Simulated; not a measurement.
How long does CCSD(T) take for C3H10BGaO?

C3H10BGaO has 16 atoms, and is taken here as neutral and with spin multiplicity 1. A run at the CCSD(T)/def2-SVP level (152 basis functions) took 1.9 min, on 2 threads of an Intel Xeon at 2.5 GHz (Skylake/Cascade Lake). Every run below took under five minutes.

Neighbour distances include: Ga–C 1.97 to 2.42 Å, Ga–B 2.15 Å, C–O 1.35 to 1.41 Å, B–C 1.48 Å. Single points, computed with an electronic-structure code. Each one ran with 2 threads of an Intel Xeon at 2.5 GHz (Skylake/Cascade Lake).

Method   Basis                       Energy (hartree)  Correlation energy (hartree)  Wall time  Notes
MP2      def2-TZVPP (343 functions)  −2143.36023       −1.11411                      39 s       14 frozen orbitals
CCSD(T)  def2-SVP (152 functions)    −2142.76433       −1.01723                      1.9 min    14 frozen orbitals

No ratio is drawn from the two times, since the runs differ in settings.

Another geometry was used too. Neighbour distances include: Ga–C 2.04 to 2.17 Å, Ga–B 2.56 Å, C–O 1.40 Å, B–C 1.51 Å. Single point, computed with an electronic-structure code. Settings: def2-SVP (152 functions); no search from other starts. r²SCAN-D4 took 6.3 s on 2 threads of an Intel Xeon at 2.5 GHz (Skylake/Cascade Lake). Result: energy −2144.65825 hartree, HOMO–LUMO gap 2.93 eV.

The CCSD(T)/def2-SVP run was launched with:
    dft run input.yaml --threads 2 --pin off --max-ram 5220MiB --events-out events.jsonl --progress --plain --runs-dir runs

Each time is the wall time of a single run on a host shared with other jobs, which makes it rough. The times of the program are those of a development build of December 2026. Unless noted, its times include a search for a lower state from other starts. Results belong to these settings; their convergence is not shown here.
